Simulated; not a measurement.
# What PBE and B2PLYP cost for Hf2O4

Hf2O4 has 6 atoms, and is taken here as neutral and with spin multiplicity 3, which need not be its ground state. A run at the B2PLYP/def2-TZVP level (204 basis functions) took 24 s, on 4 threads of an Arm Neoverse V2, building on an earlier run.

Neighbour distances: Hf–Hf 2.97 Å, Hf–O 1.78 to 2.04 Å. Single points, run with an electronic-structure code. Settings: def2-TZVP (204 functions); unrestricted; no search from other starts; core potential; started from an earlier run. Each one ran with 4 threads of an Arm Neoverse V2.
- PBE-D4: 10 s; energy −397.00176 hartree
- r²SCAN-D4: 24 s; energy −397.16290 hartree
- LC-ωPBE: 12 s; energy −397.07717 hartree
- PBE0-D4: 14 s; energy −396.90111 hartree
- B2PLYP (4 frozen orbitals): 24 s; energy −396.84369 hartree

No ratio to PBE-D4 is drawn for the higher levels, because of a start from an earlier run.

The B2PLYP run was launched with `dft run in.yaml --threads 4 --pin off --events-out ev --progress --plain --max-ram 4787MiB`.

Each time is the wall time of a single run on a host shared with other jobs, which makes it rough. The times of the program are those of a development build of December 2026. The results hold for the settings shown, and need not be converged.
